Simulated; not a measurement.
# The cost of calculations on CHS2Se

CHS2Se (SMILES [Se-]C1SS1) has 5 atoms, and is taken here with a charge of −1 and with spin multiplicity 1. A run at the r²SCAN-D4/def2-SVPD level (123 basis functions) needed 2.7 s, on 2 threads of an Intel Xeon at 2.7 GHz. Every run below took under ten seconds.

Neighbour distances: C–Se 1.87 Å, S–S 2.05 Å, C–S 1.82 Å, C–H 1.09 Å. Single points, computed with an electronic-structure code. Hardware for each run: 2 threads of an Intel Xeon at 2.7 GHz.
- r²SCAN-D4 (def2-SVPD, 123 functions; no search from other starts): 2.7 s; energy −3236.04310 hartree
- HF (STO-3G, 42 functions): 0.37 s; energy −3197.74775 hartree

No cost ratio is given, since the runs differ in settings.

The r²SCAN-D4/def2-SVPD run was launched with `dft run input.yaml --threads 2 --pin off --max-ram 4350MiB --events-out events.jsonl --progress --plain --runs-dir runs`.

Each time is the wall time of a single run on a host shared with other jobs, which makes it rough. The program was a development build of December 2026, and later builds may differ in speed. Unless noted, its times include a search for a lower state from other starts. The results hold for the settings shown, and need not be converged.
